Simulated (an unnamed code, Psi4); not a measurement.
# How long does MP2 take for C2H8BN?

C2H8BN has 12 atoms, and is taken here with a charge of −1 and with spin multiplicity 2. A run at the MP2/def2-SVPD level (144 basis functions) took 5.7 s in Psi4, on 1 thread of an Intel Xeon Platinum 8259CL (Cascade Lake).

Neighbour distances: C–N 1.46 Å, B–N 1.40 Å, C–H 1.10 to 1.11 Å, B–H 1.22 Å. Single point, computed with the unnamed code. Settings: def2-mTZVPP (121 functions); unrestricted; no search from other starts. ωB97X-V result: energy −160.57524 hartree.

Another geometry was used too. Neighbour distances: C–N 1.46 Å, B–N 1.40 Å, C–H 1.09 to 1.10 Å, B–H 1.20 Å. Single point, computed with Psi4 1.11. Settings: def2-SVPD (144 functions); unrestricted; density fitting; density fitting for correlation. MP2 (4 frozen orbitals) took 5.7 s on 1 thread of an Intel Xeon Platinum 8259CL (Cascade Lake). Result: energy −159.92708 hartree, correlation energy −0.59576 hartree.

The highest filled level lies above zero in at least one run, where the extra charge is then held only by the finite basis.

The MP2/def2-SVPD run was launched with `psi4 -i job.dat -o job.out -n 1`.

Times are wall-clock times, each measured once on a shared host, where other jobs can slow it. Results belong to these settings; their convergence is not shown here.
